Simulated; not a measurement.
# The cost of calculations on Sr2GeTe3

The system is a periodic cell of composition Sr2GeTe3. A relaxation of cell and atoms at the r²SCAN+rVV10 level (6 atoms, 4×6×4 k mesh) finished in 7.3 min, on 2 threads of an AMD EPYC 7R13 (Zen 3).

Starting cell: 6 atoms, edges of 5.294, 4.123 and 9.380 Å, angles of 90°, 106.3° and 90°, 32.75 Å³ per atom. Relaxation of cell and atoms, run with an electronic-structure code. Further output: fields on a grid. Settings: plane waves to 500 eV with PAW; a 4×6×4 k mesh; no spin polarisation. r²SCAN+rVV10 took 7.3 min on 2 threads of an AMD EPYC 7R13 (Zen 3). Result: relaxed volume 34.37 Å³/atom, no gap.

Starting cell: 12 atoms, space group P1, edges of 5.243, 8.437 and 9.282 Å, angles of 91.5°, 105° and 90°, 33.03 Å³ per atom. Relaxation of cell and atoms, computed with an electronic-structure code. Settings: plane waves to 420 eV with PAW; a 4×2×2 k mesh; no spin polarisation. PBEsol took 83 s on one NVIDIA H100 GPU and 2 threads of an AMD EPYC 7R13 (Zen 3). Result: relaxed volume 33.40 Å³/atom, no gap.

The r²SCAN+rVV10 run was launched with `dft run input.yaml --threads 2 --pin off --max-ram 29491MiB --backend cpu --events-out ev --progress --plain --runs-dir out`.

Each time is the wall time of a single run on a shared host, where other jobs can slow it. Other jobs may have used the GPU too. The program was a development build of December 2026, and later builds may differ in speed. The results hold for the settings shown, and need not be converged.
